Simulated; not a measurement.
# What PBEsol and B3LYP cost for BSiH3IF

BSiH3IF has 7 atoms, and is taken here with a charge of +1 and with spin multiplicity 2. A run at the B3LYP/ANO-RCC-VTZP level (204 basis functions) finished in 99 s, on 2 threads of an Arm Neoverse V1.

Neighbour distances include: Si–I 2.51 Å, B–I 2.62 Å, Si–F 1.59 Å, B–Si 1.94 Å. Single points, run with an electronic-structure code. Each run used 2 threads of an Arm Neoverse V1.
- PBEsol-D3(BJ) (def2-mTZVP, 105 functions; restricted open-shell; core potential): 11 s; energy −711.80444 hartree
- B3LYP (ANO-RCC-VTZP, 204 functions; unrestricted; also forces): 99 s; energy −7532.19927 hartree

No cost ratio is given, since the runs differ in settings.

The B3LYP/ANO-RCC-VTZP run was launched with `dft run in.yaml --threads 2 --pin off --events-out ev --progress --plain --max-ram 4352MiB`.

Times are wall-clock times, each measured once on a shared host, where other jobs can slow it. The program was a development build of December 2026, and later builds may differ in speed. Unless noted, its times include a search for a lower state from other starts. Results belong to these settings; their convergence is not shown here.
